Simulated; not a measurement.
CH6AlFSi2 at 8 levels of theory: results, times and hardware

CH6AlFSi2 has 11 atoms, and is taken here as neutral and with spin multiplicity 1. A run at the CCSD(T)/def2-TZVPP level (272 basis functions) took 1.7 min, on 4 threads of an AMD EPYC 7R43 (Zen 3).

Neighbour distances include: Si–Si 2.54 Å, Al–Si 2.47 to 2.62 Å, Si–F 1.61 Å, Si–C 1.86 to 1.91 Å. Single points, run with an electronic-structure code. Each run used 4 threads of an AMD EPYC 7R43 (Zen 3).

Method     Basis                       Energy (hartree)  Correlation energy (hartree)  HOMO–LUMO gap (eV)  Dipole (D)  Wall time  Notes
PBE-D4     def2-TZVPP (272 functions)  −962.50825        –                             2.94                2.14        2.4 s      also forces
r²SCAN-D4  def2-TZVPP (272 functions)  −962.94424        –                             3.21                2.22        4.7 s      also forces
B3LYP-D4   def2-TZVPP (272 functions)  −963.16844        –                             4.20                2.08        4.8 s      also forces
PBE0-D4    def2-TZVPP (272 functions)  −962.59084        –                             4.54                –           3.2 s
ωB97X-V    def2-TZVPP (272 functions)  −962.90430        –                             8.47                –           7.5 s
B2PLYP     def2-TZVPP (272 functions)  −962.62932        –                             –                   –           6.0 s      17 frozen orbitals
MP2        def2-QZVPP (504 functions)  −961.51748        −0.80435                      –                   –           21 s       17 frozen orbitals
CCSD(T)    def2-TZVPP (272 functions)  −961.51123        −0.82948                      –                   –           1.7 min    17 frozen orbitals

With matching settings and hardware, r²SCAN-D4/def2-TZVPP took about 2.0 times as long as PBE-D4/def2-TZVPP, and B3LYP-D4/def2-TZVPP about 2.0 times. No ratio to PBE-D4/def2-TZVPP is drawn for the other higher levels, since the runs differ in settings.

The CCSD(T)/def2-TZVPP run was launched with:
    dft run in.yaml --threads 4 --pin off --events-out ev --progress --plain --max-ram 10444MiB

Times are wall-clock times, each measured once on a shared host, where other jobs can slow it. The program was a development build of December 2026, and later builds may differ in speed. Unless noted, its times include a search for a lower state from other starts. Results belong to these settings; their convergence is not shown here.
